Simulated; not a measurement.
# What PBE and CCSD(T) cost for AlB5

AlB5 has 6 atoms, and is taken here as neutral and with spin multiplicity 1. A run at the CCSD(T)/def2-TZVPP level (197 basis functions) took 69 s, on 4 threads of an Arm Neoverse N1, building on an earlier run. Every run below took under five minutes.

Neighbour distances: Al–B 2.05 to 2.09 Å, B–B 1.51 to 1.59 Å. Single points, computed with an electronic-structure code. Settings: no search from other starts; started from an earlier run. Each one ran with 4 threads of an Arm Neoverse N1.
- PBE-D4 (def2-TZVP, 192 functions; also forces): 2.6 s; energy −366.01065 hartree, HOMO–LUMO gap 0.64 eV, dipole 0.46 D
- r²SCAN-D4 (def2-TZVP, 192 functions): 4.6 s; energy −366.21686 hartree, HOMO–LUMO gap 0.86 eV
- HF (def2-TZVP, 192 functions): 3.8 s; energy −364.91882 hartree, HOMO–LUMO gap 7.22 eV
- PBE0-D4 (def2-TZVP, 192 functions): 2.8 s; energy −366.02777 hartree, HOMO–LUMO gap 2.21 eV
- B2PLYP (def2-TZVP, 192 functions; 10 frozen orbitals): 4.8 s; energy −366.08379 hartree
- CCSD(T) (def2-TZVPP, 197 functions; 10 frozen orbitals): 69 s; energy −365.55808 hartree, correlation energy −0.63920 hartree

No ratio to PBE-D4/def2-TZVP is drawn for the higher levels, since the runs differ in settings. The T1 diagnostic reaches 0.049, so coupled cluster is less dependable here than usual.

The CCSD(T)/def2-TZVPP run was launched with `dft run in.yaml --threads 4 --pin off --events-out ev --progress --plain --max-ram 3916MiB`.

Times are wall-clock times, each measured once on a host shared with other jobs, which makes it rough. The times of the program are those of a development build of December 2026. The results hold for the settings shown, and need not be converged.
